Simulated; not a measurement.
# C2H6ClGaS at 2 levels of theory: results, times and hardware

C2H6ClGaS (SMILES [CH3][Ga]([Cl])[CH2]S) has 11 atoms, and is taken here as neutral and with spin multiplicity 1. A run at the r²SCAN-D4/def2-SVP level (126 basis functions) needed 3.3 s, on 2 threads of an Arm Neoverse V2.

Neighbour distances include: Ga–Cl 2.10 Å, Ga–C 2.05 to 2.08 Å, C–S 1.83 Å, S–H 1.34 Å. Single points, run with an electronic-structure code. Hardware for each run: 2 threads of an Arm Neoverse V2.

| Method | Basis | Energy (hartree) | HOMO–LUMO gap (eV) | Wall time | Notes |
| --- | --- | --- | --- | --- | --- |
| r²SCAN-D4 | def2-SVP (126 functions) | −2862.43869 | 3.71 | 3.3 s | no search from other starts |
| HF | STO-3G (52 functions) | −2827.00157 | – | 0.40 s |  |

No cost ratio is given, since the runs differ in settings.

The r²SCAN-D4/def2-SVP run was launched with `dft run input.yaml --threads 2 --pin off --max-ram 5220MiB --events-out events.jsonl --progress --plain --runs-dir runs`.

Each time is the wall time of a single run on a shared host, where other jobs can slow it. The times of the program are those of a development build of December 2026. Unless noted, its times include a search for a lower state from other starts. The results hold for the settings shown, and need not be converged.
